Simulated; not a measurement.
# The cost of calculations on NbI4

The system is a crystal of composition NbI4. A run at the r²SCAN level (5 atoms, 6×6×6 k mesh) needed 6.1 min, on 1 thread of an Arm Neoverse V1.

Starting cell: 5 atoms, space group P-43m, edges of 6.002 Å, angles of 90°, 43.25 Å³ per atom. Relaxation of cell and atoms, run with an electronic-structure code. Settings: plane waves to 420 eV with PAW; a 2×2×2 k mesh; no spin polarisation. PBE took 11 s on 1 thread of an Arm Neoverse V1. Result: relaxed volume 48.08 Å³/atom, no gap.

Another cell: 5 atoms, space group P-43m, edges of 6.750 Å, angles of 90°, 61.51 Å³ per atom. Single point with forces, stress and populations, run with an electronic-structure code. Settings: plane waves to 500 eV with PAW; a 6×6×6 k mesh; spin-polarised. r²SCAN took 6.1 min on 1 thread of an Arm Neoverse V1. Result: no gap, pressure −0.3 GPa, largest force 0.031 eV/Å, net moment 1.00 μB.

The r²SCAN run was launched with `dft run input.yaml --threads 1 --pin off --max-ram 2560MiB --backend cpu --events-out ev --progress --plain --runs-dir out`.

Times are wall-clock times, each measured once on a shared host, where other jobs can slow it. The times of the program are those of a development build of December 2026. With spin, its times can include a search for a lower state. The 2×2×2 mesh is coarse, and a denser one would cost more. Some runs may not have reached the lowest state. The results hold for the settings shown, and need not be converged.
